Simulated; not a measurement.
# The cost of calculations on B3Te3Cl3

B3Te3Cl3 has 9 atoms, and is taken here with a charge of +1 and with spin multiplicity 2. A run at the PBE0-D4/def2-SVP level (174 basis functions) finished in 23 s, on 4 threads of an Arm Neoverse V2. Every run below took under a minute.

Neighbour distances: B–Te 2.15 Å, B–Cl 1.76 Å. Single points, computed with an electronic-structure code. Settings: def2-SVP (174 functions); unrestricted; no search from other starts; core potential. Each run used 4 threads of an Arm Neoverse V2.

| Method | Energy (hartree) | Wall time | Notes |
| --- | --- | --- | --- |
| PBE-D4 | −2257.96215 | 7.5 s | started from an earlier run |
| CAM-B3LYP-D4 | −2258.58334 | 28 s | started from an earlier run |
| PBE0-D4 | −2258.12383 | 23 s |  |

No ratio to PBE-D4 is drawn for CAM-B3LYP-D4 or PBE0-D4, because of different settings or a start from an earlier run.

The PBE0-D4 run was launched with `dft run in.yaml --threads 4 --pin off --events-out ev --progress --plain --max-ram 4787MiB`.

Times are wall-clock times, each measured once on a shared host, where other jobs can slow it. The times of the program are those of a development build of December 2026. The results hold for the settings shown, and need not be converged.
